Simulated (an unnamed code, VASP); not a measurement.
# The cost of calculations on C32H

The system is a supercell of composition C32H with a charge of −1 per cell. A run at the PBE0 level (33 atoms, 1×1×1 shifted k mesh) finished in 5.2 min in VASP, with 1 MPI rank on an Intel Xeon Platinum 8259CL (Cascade Lake).

Cell: 33 atoms, edges of 6.186 Å, angles of 109.5°, 5.52 Å³ per atom. Single points with forces, run with the unnamed code. Settings: a 1×1×1 shifted k mesh; no spin polarisation. Each one ran with one NVIDIA H100 GPU and 2 threads of an AMD EPYC 7R13 (Zen 3).
- LDA (plane waves to 420 eV with PAW (an earlier set)): gap 2.96 eV, largest force 0.238 eV/Å
- PBE (plane waves to 550 eV with PAW (an earlier set)): gap 3.02 eV, largest force 0.036 eV/Å
- r²SCAN (plane waves to 500 eV with PAW (an earlier set)): gap 3.31 eV, largest force 0.290 eV/Å

No ratio to PBE is drawn for r²SCAN, since the runs differ in settings.

Cell: 33 atoms, edges of 6.186 Å, angles of 109.5°, 5.52 Å³ per atom. Its atoms' positions may differ from those above. Single points with forces and stress, computed with VASP 6.6.1. Settings: plane waves to 520 eV with PAW (C, H); a 1×1×1 shifted k mesh; no spin polarisation. Hardware for each run: 1 MPI rank on an Intel Xeon Platinum 8259CL (Cascade Lake).
- PBE (also fields on a grid): 1.9 min; largest force 6.071 eV/Å
- PBE0 (PRECFOCK = Fast): 5.2 min; largest force 6.281 eV/Å

No ratio is drawn from the two times, since the runs differ in settings. The forces show that the atoms are well away from equilibrium. The time of PBE0 includes a first step with PBE, which took 90 s.

Each step of the PBE0 run was launched with `mpirun -np 1 vasp_std > vasp.out`.

Each time is the wall time of a single run on a shared host, where other jobs can slow it. Gaps lie between the cell's highest filled and lowest empty level on the k mesh. The 1×1×1 mesh is coarse, and a denser one would cost more. The results hold for the settings shown, and need not be converged.
